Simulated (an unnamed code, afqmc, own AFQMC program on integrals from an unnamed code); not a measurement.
# Timings for ScH2O: PBE, CCSDT(Q) and more

ScH2O has 4 atoms, and is taken here with a charge of +1 and with spin multiplicity 1. A run at the CCSDT(Q)/def2-TZVP level (88 basis functions) needed 7.0 s in the unnamed code, on one NVIDIA H100 GPU and 1 thread of an AMD EPYC 7R13 (Zen 3).

Neighbour distances: Sc–O 2.09 Å, O–H 0.97 Å. The geometry need not be a minimum. Single points, run with the unnamed code.

| Method | Basis | Energy (hartree) | Correlation energy (hartree) | Wall time | Hardware | Notes |
| --- | --- | --- | --- | --- | --- | --- |
| PBE | def2-TZVP (88 functions) | −836.58313 | – | 77 s | 1 thread, AMD EPYC 7R13 (Zen 3) | unrestricted |
| r²SCAN | def2-TZVP (88 functions) | −836.81837 | – | 80 s | 1 thread, AMD EPYC 7R13 (Zen 3) | unrestricted |
| HF | def2-TZVP (88 functions) | −835.62342 | – | 7.5 s | 1 × NVIDIA H100 + 1 thread, AMD EPYC 7R13 (Zen 3) | unrestricted |
| B3LYP | def2-TZVP (88 functions) | −836.91147 | – | 81 s | 1 thread, AMD EPYC 7R13 (Zen 3) | unrestricted |
| PBE0 | def2-TZVP (88 functions) | −836.62005 | – | 54 s | 1 thread, AMD EPYC 7R13 (Zen 3) | unrestricted |
| ωB97M-V | def2-TZVP (88 functions) | −836.82122 | – | 3.6 min | 1 thread, AMD EPYC 7R13 (Zen 3) | unrestricted |
| B2PLYP | def2-TZVP (88 functions) | −836.60883 | – | 68 s | 1 thread, AMD EPYC 7R13 (Zen 3) | 10 frozen orbitals; unrestricted |
| CCSD(T) | def2-TZVPP (123 functions) | −835.90915 | −0.31887 | 9.0 s | 1 × NVIDIA H100 + 1 thread, AMD EPYC 7R13 (Zen 3) | 10 frozen orbitals |
| CCSD(T) | def2-QZVPP (210 functions) | −835.94700 | −0.33929 | 18 s | 1 × NVIDIA H100 + 1 thread, AMD EPYC 7R13 (Zen 3) | 10 frozen orbitals |
| CCSDT(Q) | def2-TZVP (88 functions) | −835.89910 | −0.31210 | 7.0 s | 1 × NVIDIA H100 + 1 thread, AMD EPYC 7R13 (Zen 3) | 10 frozen orbitals |

No ratio to PBE/def2-TZVP is drawn for the higher levels, because of different hardware or settings or searches for a lower state. ⟨S²⟩ of the unrestricted determinant reaches 1.00, against 0.00 for a pure spin state.

The geometry is the same as above. Single points, computed with afqmc (an in-house AFQMC program). Settings: 10 correlated electrons; integrals made beforehand.

| Method | Basis | Energy (hartree) | Hardware | Notes |
| --- | --- | --- | --- | --- |
| AFQMC/HF | def2-SVP (55 functions) | −835.66396 | 1 thread, Intel Xeon Platinum 8375C (Ice Lake) | phaseless, with the HF trial state; statistical error 2.89 millihartree |
| AFQMC/HF | def2-TZVP (88 functions) | −835.90315 | 1 × NVIDIA H100 + 2 threads, AMD EPYC 7R13 (Zen 3) | phaseless, with the HF trial state; statistical error 1.11 millihartree |

The CCSDT(Q)/def2-TZVP run was launched with `dft run in.yaml --threads 1 --pin off --events-out ev --progress --plain --max-ram 24576MiB --backend cuda --devices 0, --max-vram 18GiB`.

Times are wall-clock times, each measured once on a host shared with other jobs, which makes it rough. Other jobs may have used the GPU too. The unnamed code was a development build of December 2026, and later builds may differ in speed. Unless noted, its times include a search for a lower state from other starts. Results belong to these settings; their convergence is not shown here.
